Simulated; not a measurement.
# Timings for GeP2F2: r²SCAN, CCSD(T) and more

GeP2F2 (SMILES FP=[P]#[Ge][F]) has 5 atoms, and is taken here as neutral and with spin multiplicity 1. A run at the CCSD(T)/def2-SVP level (96 basis functions) finished in 27 s, on 1 thread of an AMD EPYC (Zen 3). Every run below took under a minute.

Neighbour distances: Ge–P 2.42 Å, Ge–F 1.76 Å, P–P 2.03 Å, P–F 1.63 Å. Single points, computed with an electronic-structure code. Each run used 1 thread of an AMD EPYC (Zen 3).
- PBE0 (def2-TZVPD, 220 functions; also forces): 35 s; energy −2958.85982 hartree, HOMO–LUMO gap 3.76 eV, dipole 1.47 D
- MP2 (def2-TZVPP, 194 functions; 21 frozen orbitals): 23 s; energy −2956.88642 hartree, correlation energy −1.01129 hartree
- CCSD(T) (def2-SVP, 96 functions; 21 frozen orbitals): 27 s; energy −2955.94950 hartree, correlation energy −0.84795 hartree

No ratio to PBE0/def2-TZVPD is drawn for MP2/def2-TZVPP or CCSD(T)/def2-SVP, since the runs differ in settings.

Another geometry was used too. Neighbour distances: Ge–P 2.40 Å, Ge–F 1.82 Å, P–P 2.03 Å, P–F 1.65 Å. Single point, run with an electronic-structure code. Settings: def2-SVP (96 functions); no search from other starts. r²SCAN-D4 took 6.9 s on 1 thread of an AMD EPYC (Zen 3). Result: energy −2958.66529 hartree.

The CCSD(T)/def2-SVP run was launched with `dft run input.yaml --threads 1 --pin off --max-ram 2610MiB --events-out events.jsonl --progress --plain --runs-dir runs`.

Times are wall-clock times, each measured once on a host shared with other jobs, which makes it rough. The program was a development build of December 2026, and later builds may differ in speed. Unless noted, its times include a search for a lower state from other starts. The results hold for the settings shown, and need not be converged.
